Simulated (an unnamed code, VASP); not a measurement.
Timings for LiCNH4SO2: PBE and r²SCAN

The system is a periodic cell of composition LiCNH4SO2. A run at the r²SCAN level (40 atoms, 4×3×2 k mesh) needed 2.6 min in the unnamed code, on 1 thread of an Arm Neoverse V1.

Cell: 40 atoms, space group Pnma, edges of 5.889, 8.382 and 9.905 Å, angles of 90°, 12.22 Å³ per atom. Single points with forces, stress, populations and field gradients, computed with the unnamed code. Settings: a 4×3×2 k mesh; no spin polarisation. Each one ran with 1 thread of an Arm Neoverse V1.

Method  Basis        Gap (eV)  Pressure (GPa)  Largest force (eV/Å)  Wall time
PBE     PAW, 420 eV  4.02      −0.1            0.304                 73 s
r²SCAN  PAW, 500 eV  4.50      −2.5            0.917                 2.6 min

No ratio is drawn from the two times, since the runs differ in settings.

The cell is the same as above. Single point with forces, stress and field gradients, run with VASP 6.6.1. Settings: plane waves to 520 eV with PAW (C, H, Li_sv, N, O, S); a 4×3×2 k mesh; no spin polarisation. r²SCAN result: gap 4.50 eV, largest force 0.457 eV/Å.

The r²SCAN (unnamed code) run was launched with:
    dft run input.yaml --threads 1 --pin off --max-ram 2560MiB --backend cpu --events-out ev --progress --plain --runs-dir out

Each time is the wall time of a single run on a shared host, where other jobs can slow it. The unnamed code was a development build of December 2026, and later builds may differ in speed. Gaps are read on the k mesh, which can miss the band edges. The results hold for the settings shown, and need not be converged.
